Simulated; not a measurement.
# NiP2H8: results and run times by method

NiP2H8 has 11 atoms, and is taken here with a charge of −1 and with spin multiplicity 2. A run at the PBE0-D4/def2-TZVPD level (206 basis functions) needed 12 s, on 2 threads of an Intel Xeon 6975P-C (Granite Rapids), building on an earlier run.

Neighbour distances: Ni–P 2.09 Å, Ni–H 1.51 to 1.53 Å, P–H 1.44 Å. Single points, run with an electronic-structure code. Settings: def2-TZVPD (206 functions); unrestricted; no search from other starts; started from an earlier run. Each one ran with 2 threads of an Intel Xeon 6975P-C (Granite Rapids).

| Method | Energy (hartree) | Wall time |
| --- | --- | --- |
| PBE-D4 | −2195.31574 | 4.4 s |
| r²SCAN-D4 | −2195.79160 | 18 s |
| PBE0-D4 | −2195.33279 | 12 s |

No ratio to PBE-D4 is drawn for r²SCAN-D4 or PBE0-D4, because of a start from an earlier run. The highest filled level lies above zero in at least one run, where the extra charge is then held only by the finite basis.

The PBE0-D4 run was launched with `dft run in.yaml --threads 2 --pin off --events-out ev --progress --plain --max-ram 4352MiB`.

Each time is the wall time of a single run on a host shared with other jobs, which makes it rough. The program was a development build of December 2026, and later builds may differ in speed. Results belong to these settings; their convergence is not shown here.
